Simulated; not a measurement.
# What PBE and r²SCAN cost for VCr3

The system is a crystal of composition VCr3. A relaxation of cell and atoms at the r²SCAN level (4 atoms, 6×6×6 k mesh) took 2.3 min, on 1 thread of an Arm Neoverse N1. Every run below took under five minutes.

Starting cell: 4 atoms, space group Pm-3m, edges of 3.594 Å, angles of 90°, 11.61 Å³ per atom. Relaxations of cell and atoms, computed with an electronic-structure code. Settings: a 6×6×6 k mesh. Each one ran with 1 thread of an Arm Neoverse N1.

| Method | Basis | Relaxed volume (Å³/atom) | Gap (eV) | Net moment (μB) | Wall time | Notes |
| --- | --- | --- | --- | --- | --- | --- |
| PBE | PAW, 420 eV | 12.36 | none | – | 16 s | no spin polarisation |
| r²SCAN | PAW, 500 eV | 12.25 | none | 2.63 | 2.3 min | spin-polarised; also populations |

No ratio is drawn from the two times, since the runs differ in settings.

The r²SCAN run was launched with `dft run input.yaml --threads 1 --pin off --max-ram 2560MiB --backend cpu --events-out ev --progress --plain --runs-dir out`.

Each time is the wall time of a single run on a host shared with other jobs, which makes it rough. The times of the program are those of a development build of December 2026. Some runs may not have reached the lowest state. Results belong to these settings; their convergence is not shown here.
